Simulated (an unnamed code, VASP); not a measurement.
# BAsI6: results and run times by method

The system is a crystal of composition BAsI6. A relaxation of cell and atoms at the r²SCAN+rVV10 level (8 atoms, 4×4×4 k mesh) took 1.9 min in the unnamed code, on 4 threads of an Arm Neoverse V2.

Starting cell: 8 atoms, space group R-3m, edges of 8.264 Å, angles of 113.2°, 45.37 Å³ per atom. Relaxation of cell and atoms, computed with the unnamed code. Settings: plane waves to 500 eV with PAW; a 4×4×4 k mesh; no spin polarisation. r²SCAN+rVV10 took 1.9 min on 4 threads of an Arm Neoverse V2. Result: relaxed volume 45.15 Å³/atom, gap 0.66 eV.

The cell is the same as at the start above. Single point with forces and stress, run with VASP 6.6.1. Settings: plane waves to 520 eV with PAW (As, B, I); a 4×4×4 k mesh; no spin polarisation; PBEsol. Result: gap 0.61 eV, pressure 0.0 GPa, largest force 0.013 eV/Å.

A busy host probably lengthened the run of PBEsol.

The r²SCAN+rVV10 run was launched with `dft run input.yaml --threads 4 --pin off --max-ram 4608MiB --backend cpu --events-out ev --progress --plain --runs-dir out`.

Each time is the wall time of a single run on a host shared with other jobs, which makes it rough. The times of the unnamed code are those of a development build of December 2026. Gaps are read on the k mesh, which can miss the band edges. The results hold for the settings shown, and need not be converged.
